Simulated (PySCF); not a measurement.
CH8Ge2O: results and run times by method

CH8Ge2O (SMILES [GeH3][CH2][O][GeH3]) has 12 atoms, and is taken here as neutral and with spin multiplicity 1. An NMR calculation at the B3LYP/pcSseg-1 level (156 basis functions) needed 16 s in PySCF, on 1 thread of an Arm Neoverse V2. Every run below took under a minute.

Neighbour distances include: Ge–O 1.79 Å, Ge–C 1.98 Å, C–O 1.41 Å, Ge–H 1.53 to 1.54 Å. NMR calculations, computed with PySCF 2.14.0 (with in-house routines). Settings: pcSseg-1 (156 functions); density fitting. Hardware for each run: 1 thread of an Arm Neoverse V2.

Method     Mean C shielding (ppm)  Mean H shielding (ppm)  HOMO–LUMO gap (eV)  Wall time
BP86       116.1                   26.76                   5.18                21 s
PBE        116.9                   26.73                   5.16                21 s
B3LYP      118.2                   27.08                   6.97                16 s
BHandHLYP  128.0                   27.32                   9.63                15 s
PBE0       125.7                   26.96                   7.42                16 s

On like hardware and at like settings, PBE0 took about 0.78 times as long as PBE. A ratio under one can come from fewer iterations or a quieter host.

Each time is the wall time of a single run on a shared host, where other jobs can slow it. The results hold for the settings shown, and need not be converged.
